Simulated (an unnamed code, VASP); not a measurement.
# The cost of calculations on P2O3

The system is a crystal of composition P2O3. A run at the HSE06 level (20 atoms, 2×2×2 k mesh) took 22 min in VASP, on one NVIDIA H100 GPU and 4 MPI ranks on an AMD EPYC 7R13 (Zen 3).

Starting cell: 20 atoms, space group P2_1/m, edges of 6.430, 7.887 and 6.812 Å, angles of 90°, 106° and 90°, 16.60 Å³ per atom. Relaxations of the atoms, computed with the unnamed code. Further output: populations and field gradients. Settings: a 4×3×4 k mesh; no spin polarisation. Each run used 4 threads of an Arm Neoverse N1.
- PBE (plane waves to 420 eV with PAW): gap 3.67 eV
- r²SCAN (plane waves to 500 eV with PAW): gap 4.16 eV

Another cell: 20 atoms, space group P2_1/m, edges of 6.513, 7.957 and 6.810 Å, angles of 90°, 110.4° and 90°, 16.54 Å³ per atom. Single points with forces and stress, run with VASP 6.6.1. Settings: a 2×2×2 k mesh; no spin polarisation.
- r²SCAN (plane waves to 660 eV with PAW (O, P); also fields on a grid): 19 min with 1 MPI rank on an AMD EPYC (Zen 5); gap 4.08 eV, pressure −1.0 GPa, largest force 0.148 eV/Å
- HSE06 (plane waves to 520 eV with PAW (O, P); PRECFOCK = Fast): 22 min on one NVIDIA H100 GPU and 4 MPI ranks on an AMD EPYC 7R13 (Zen 3); gap 5.01 eV, pressure −1.4 GPa, largest force 0.390 eV/Å

No cost ratio is given, since the runs differ in hardware and settings. The times of r²SCAN and HSE06 include a first step with PBE, which took 4.7 min and 3.9 min. A busy host probably lengthened the run of HSE06.

Each step of the HSE06 run was launched with `mpirun -np 4 vasp_std > vasp.out`.

Times are wall-clock times, each measured once on a host shared with other jobs, which makes it rough. Other jobs may have used the GPU too. The unnamed code was a development build of December 2026. Gaps are read on the k mesh, which can miss the band edges. The results hold for the settings shown, and need not be converged.
